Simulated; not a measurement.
# C2H7NSi at 11 levels of theory: results, times and hardware

C2H7NSi (SMILES NC=C[SiH3]) has 11 atoms, and is taken here as neutral and with spin multiplicity 1. A run at the CCSD(T)/def2-TZVPP level (233 basis functions) needed 5.3 min, on 2 threads of an Arm Neoverse V2. Every run below took under ten minutes.

Neighbour distances include: Si–C 1.84 Å, C–N 1.37 Å, C–C 1.34 Å, Si–H 1.49 Å. Single points, run with an electronic-structure code. Each one ran with 2 threads of an Arm Neoverse V2.

| Method | Basis | Energy (hartree) | Correlation energy (hartree) | HOMO–LUMO gap (eV) | Dipole (D) | Wall time | Notes |
| --- | --- | --- | --- | --- | --- | --- | --- |
| LDA | def2-TZVPP (233 functions) | −422.33517 | – | 4.57 | – | 1.4 s |  |
| revPBE-D4 | def2-TZVPP (233 functions) | −424.63250 | – | 4.65 | – | 2.2 s |  |
| B97M-V | def2-TZVPP (233 functions) | −424.62865 | – | 5.13 | – | 10 s |  |
| r²SCAN-D4 | def2-TZVPP (233 functions) | −424.60319 | – | 5.05 | 3.21 | 5.5 s | also forces |
| BHLYP-D4 | def2-TZVPP (233 functions) | −424.63530 | – | 8.68 | – | 2.9 s |  |
| HSE06-D4 | def2-TZVPP (233 functions) | −424.41439 | – | 5.92 | – | 3.2 s |  |
| PBE0-D4 | def2-TZVPP (233 functions) | −424.42935 | – | 6.70 | – | 2.9 s |  |
| PBE-QIDH | def2-TZVPP (233 functions) | −424.31695 | – | – | – | 6.0 s | 8 frozen orbitals |
| MP2 | def2-QZVPP (451 functions) | −423.96562 | −0.71164 | – | – | 22 s | 8 frozen orbitals |
| RPA@PBE | def2-TZVPP (233 functions) | −424.32956 | −1.13894 | – | – | 5.5 s | 8 frozen orbitals |
| CCSD(T) | def2-TZVPP (233 functions) | −423.97741 | −0.73889 | – | – | 5.3 min | 8 frozen orbitals |

With matching settings and hardware, PBE-QIDH/def2-TZVPP took about 4.5 times as long as LDA/def2-TZVPP, RPA@PBE/def2-TZVPP about 4.1 times and CCSD(T)/def2-TZVPP about 240 times. No ratio to LDA/def2-TZVPP is drawn for r²SCAN-D4/def2-TZVPP or MP2/def2-QZVPP, since the runs differ in settings.

The CCSD(T)/def2-TZVPP run was launched with `dft run in.yaml --threads 2 --pin off --events-out ev --progress --plain --max-ram 4352MiB`.

Times are wall-clock times, each measured once on a shared host, where other jobs can slow it. The times of the program are those of a development build of December 2026. Unless noted, its times include a search for a lower state from other starts. The results hold for the settings shown, and need not be converged.
